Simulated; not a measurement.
Li10: results and run times by method

Li10 has 10 atoms, and is taken here with a charge of −1 and with spin multiplicity 2. A run at the PBE0/def2-TZVPD level (170 basis functions) needed 14 s, on 4 threads of an Arm Neoverse V1, building on an earlier run. Every run below took under a minute.

Neighbour distances: Li–Li 2.84 to 3.13 Å. Single points, run with an electronic-structure code. Settings: def2-TZVPD (170 functions); unrestricted; no search from other starts; started from an earlier run. Each run used 4 threads of an Arm Neoverse V1.

Method  Energy (hartree)  Wall time
PBE     −74.98928         12 s
r²SCAN  −75.15242         32 s
PBE0    −75.02502         14 s

No ratio to PBE is drawn for r²SCAN or PBE0, because of a start from an earlier run. The highest filled level lies above zero in at least one run, where the extra charge is then held only by the finite basis. ⟨S²⟩ of the unrestricted determinant reaches 1.75, against 0.75 for a pure spin state.

The PBE0 run was launched with:
    dft run in.yaml --threads 4 --pin off --events-out ev --progress --plain --max-ram 3916MiB

Each time is the wall time of a single run on a host shared with other jobs, which makes it rough. The times of the program are those of a development build of December 2026. The results hold for the settings shown, and need not be converged.
